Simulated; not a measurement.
# What PBE and PBE0 cost for Ga4H7

Ga4H7 has 11 atoms, and is taken here with a charge of −1 and with spin multiplicity 1. A run at the PBE0-D4/def2-TZVPD level (279 basis functions) needed 12 s, on 4 threads of an Arm Neoverse V2. Every run below took under a minute.

Neighbour distances: Ga–Ga 2.43 to 2.86 Å, Ga–H 1.56 to 1.83 Å. Single points, run with an electronic-structure code. Settings: def2-TZVPD (279 functions); no search from other starts. Hardware for each run: 4 threads of an Arm Neoverse V2.

| Method | Energy (hartree) | HOMO–LUMO gap (eV) | Wall time | Notes |
| --- | --- | --- | --- | --- |
| PBE-D4 | −7702.46561 | 0.82 | 4.9 s | started from an earlier run |
| CAM-B3LYP-D4 | −7704.09343 | 3.64 | 14 s | started from an earlier run |
| PBE0-D4 | −7702.62087 | 1.97 | 12 s |  |

No ratio to PBE-D4 is drawn for CAM-B3LYP-D4 or PBE0-D4, because of different settings or a start from an earlier run. The highest filled level lies above zero in at least one run, where the extra charge is then held only by the finite basis.

The PBE0-D4 run was launched with `dft run in.yaml --threads 4 --pin off --events-out ev --progress --plain --max-ram 4787MiB`.

Each time is the wall time of a single run on a host shared with other jobs, which makes it rough. The program was a development build of December 2026, and later builds may differ in speed. The results hold for the settings shown, and need not be converged.
